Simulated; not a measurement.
# The cost of calculations on Ge4H8ClF

Ge4H8ClF has 14 atoms, and is taken here as neutral and with spin multiplicity 1. A run at the CCSD(T)/def2-TZVPP level (377 basis functions) needed 24 s, on one NVIDIA H100 GPU and 4 threads of an AMD EPYC 7R13 (Zen 3). Every run below took under a minute.

Neighbour distances: Ge–Ge 2.43 to 2.44 Å, Ge–Cl 2.17 Å, Ge–F 1.76 Å, Ge–H 1.53 to 1.54 Å. The geometry need not be a minimum. Single points, computed with an electronic-structure code. Each run used one NVIDIA H100 GPU and 4 threads of an AMD EPYC 7R13 (Zen 3).

| Method | Basis | Energy (hartree) | Correlation energy (hartree) | HOMO–LUMO gap (eV) | Wall time | Notes |
| --- | --- | --- | --- | --- | --- | --- |
| BLYP-D4 | def2-TZVPP (377 functions) | −8873.25204 | – | – | 2.8 s |  |
| PBE-D4 | def2-TZVPP (377 functions) | −8871.48746 | – | – | 2.9 s |  |
| B97M-V | def2-TZVPP (377 functions) | −8871.33059 | – | – | 4.9 s |  |
| r²SCAN-D4 | def2-TZVPP (377 functions) | −8872.93023 | – | – | 2.6 s |  |
| B3LYP-D4 | def2-TZVPP (377 functions) | −8873.26285 | – | – | 3.2 s |  |
| PBE0-D4 | def2-TZVPP (377 functions) | −8871.74765 | – | 6.44 | 4.5 s |  |
| ωB97M-V | def2-TZVPP (377 functions) | −8872.49592 | – | – | 2.5 s |  |
| B2PLYP | def2-TZVPP (377 functions) | −8871.36564 | – | – | 4.9 s | 42 frozen orbitals |
| MP2 | def2-QZVPP (723 functions) | −8867.98581 | −2.57293 | – | 10 s | 42 frozen orbitals |
| RPA@PBE | def2-TZVPP (377 functions) | −8867.42615 | −2.34114 | – | 3.3 s | 42 frozen orbitals |
| CCSD(T) | def2-TZVPP (377 functions) | −8866.80226 | −1.57514 | – | 24 s | 42 frozen orbitals |

No ratio to PBE-D4/def2-TZVPP is drawn for the higher levels, because of different settings or a GPU on a shared host.

The CCSD(T)/def2-TZVPP run was launched with `dft run in.yaml --threads 4 --pin off --events-out ev --progress --plain --max-ram 41984MiB --backend cuda --devices 0, --max-vram 37GiB`.

Each time is the wall time of a single run on a host shared with other jobs, which makes it rough. Other jobs may have used the GPU too. The times of the program are those of a development build of December 2026. Unless noted, its times include a search for a lower state from other starts. Results belong to these settings; their convergence is not shown here.
